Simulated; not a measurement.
# Timings for BSiH3SF2: r²SCAN, MP2 and more

BSiH3SF2 (SMILES BS[SiH](F)F) has 8 atoms, and is taken here as neutral and with spin multiplicity 1. A run at the MP2/def2-TZVPP level (219 basis functions) finished in 1.5 s, on 2 threads of an AMD EPYC 9R45 (Zen 5). Every run below took under ten seconds.

Neighbour distances include: Si–S 2.15 Å, Si–F 1.61 Å, B–S 1.79 Å, Si–H 1.47 Å. Single points, run with an electronic-structure code. Each one ran with 2 threads of an AMD EPYC 9R45 (Zen 5).

| Method | Basis | Energy (hartree) | Correlation energy (hartree) | HOMO–LUMO gap (eV) | Dipole (D) | Wall time | Notes |
| --- | --- | --- | --- | --- | --- | --- | --- |
| PBE0 | def2-TZVPD (233 functions) | −913.82949 | – | 7.00 | 1.57 | 2.9 s | also forces |
| MP2 | def2-TZVPP (219 functions) | −912.96899 | −0.89114 | – | – | 1.5 s | 13 frozen orbitals |
| CCSD(T) | def2-SVP (93 functions) | −912.26943 | −0.73076 | – | – | 1.8 s | 13 frozen orbitals |

No ratio to PBE0/def2-TZVPD is drawn for MP2/def2-TZVPP or CCSD(T)/def2-SVP, since the runs differ in settings.

Another geometry was used too. Neighbour distances include: Si–S 2.14 Å, Si–F 1.59 Å, B–S 1.76 Å, Si–H 1.43 Å. Single point, computed with an electronic-structure code. Settings: def2-SVP (93 functions); no search from other starts. r²SCAN-D4 took 0.60 s on 2 threads of an AMD EPYC 9R45 (Zen 5). Result: energy −913.62914 hartree.

The MP2/def2-TZVPP run was launched with `dft run input.yaml --threads 2 --pin off --max-ram 4350MiB --events-out events.jsonl --progress --plain --runs-dir runs`.

Each time is the wall time of a single run on a shared host, where other jobs can slow it. The program was a development build of December 2026, and later builds may differ in speed. Unless noted, its times include a search for a lower state from other starts. Results belong to these settings; their convergence is not shown here.
